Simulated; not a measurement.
# What PBE and r²SCAN cost for LaCoN3

The system is a crystal of composition LaCoN3. A relaxation of cell and atoms at the r²SCAN level (10 atoms, 6×6×4 k mesh) finished in 23 s, on 8 threads of an Intel Xeon 6975P-C (Granite Rapids). Every run below took under five minutes.

Starting cell: 10 atoms, space group C2/m, edges of 5.746, 5.746 and 7.472 Å, angles of 102.4°, 102.4° and 41.3°, 15.85 Å³ per atom. Relaxations of cell and atoms, computed with an electronic-structure code. Settings: no spin polarisation.

| Method | Basis | k mesh | Relaxed volume (Å³/atom) | Gap (eV) | Wall time | Hardware |
| --- | --- | --- | --- | --- | --- | --- |
| PBE | PAW, 420 eV | 8×8×4 | 16.04 | 0.48 | 61 s | 8 threads, Arm Neoverse V2 |
| r²SCAN | PAW, 500 eV | 6×6×4 | 15.72 | 0.69 | 23 s | 8 threads, Intel Xeon 6975P-C (Granite Rapids) |

No cost ratio is given, since the runs differ in hardware and settings.

The r²SCAN run was launched with `dft run input.yaml --threads 8 --pin off --max-ram 14336MiB --backend cpu --events-out ev --progress --plain --runs-dir out`.

Each time is the wall time of a single run on a shared host, where other jobs can slow it. The program was a development build of December 2026, and later builds may differ in speed. Gaps are read on the k mesh, which can miss the band edges. Results belong to these settings; their convergence is not shown here.
